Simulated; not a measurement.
# The cost of calculations on ScBi

The system is a crystal of composition ScBi. A run at the HSE06 level (2 atoms, 4×4×4 k mesh) needed 7.9 s, on 4 threads of an Arm Neoverse V1. Every run below took under five minutes.

Cell: 2 atoms, space group Fm-3m, edges of 4.252 Å, angles of 60°, 27.19 Å³ per atom. Single points with forces and stress, run with an electronic-structure code. Settings: no spin polarisation.
- PBE (plane waves to 420 eV with PAW; 6×6×6 mesh): 0.83 s on 4 threads of an Arm Neoverse N1; no gap, pressure 0.6 GPa
- r²SCAN (plane waves to 500 eV with PAW; 6×6×6 mesh; also fields on a grid): 2.7 s on 4 threads of an Arm Neoverse N1; no gap, pressure 0.0 GPa
- HSE06 (plane waves to 420 eV with PAW; 4×4×4 mesh; also fields on a grid): 7.9 s on 4 threads of an Arm Neoverse V1; no gap, pressure −0.7 GPa

No ratio to PBE is drawn for r²SCAN or HSE06, since the runs differ in hardware or settings.

Starting cell: 2 atoms, space group Fm-3m, edges of 4.260 Å, angles of 60°, 27.33 Å³ per atom. Relaxations of cell and atoms, computed with an electronic-structure code. Settings: a 16×16×16 k mesh; no spin polarisation.
- PBE-D3(BJ) (plane waves to 420 eV with PAW; also fields on a grid): 32 s on 1 thread of an Arm Neoverse V2; relaxed volume 26.19 Å³/atom, no gap
- r²SCAN (plane waves to 500 eV with PAW): 84 s on 1 thread of an Arm Neoverse V1; relaxed volume 27.15 Å³/atom, no gap

No cost ratio is given, since the runs differ in hardware and settings.

The HSE06 run was launched with `dft run input.yaml --threads 4 --pin off --max-ram 3686MiB --backend cpu --events-out ev --progress --plain --runs-dir out`.

Times are wall-clock times, each measured once on a shared host, where other jobs can slow it. The times of the program are those of a development build of December 2026. The 4×4×4 mesh is coarse, and a denser one would cost more. Results belong to these settings; their convergence is not shown here.
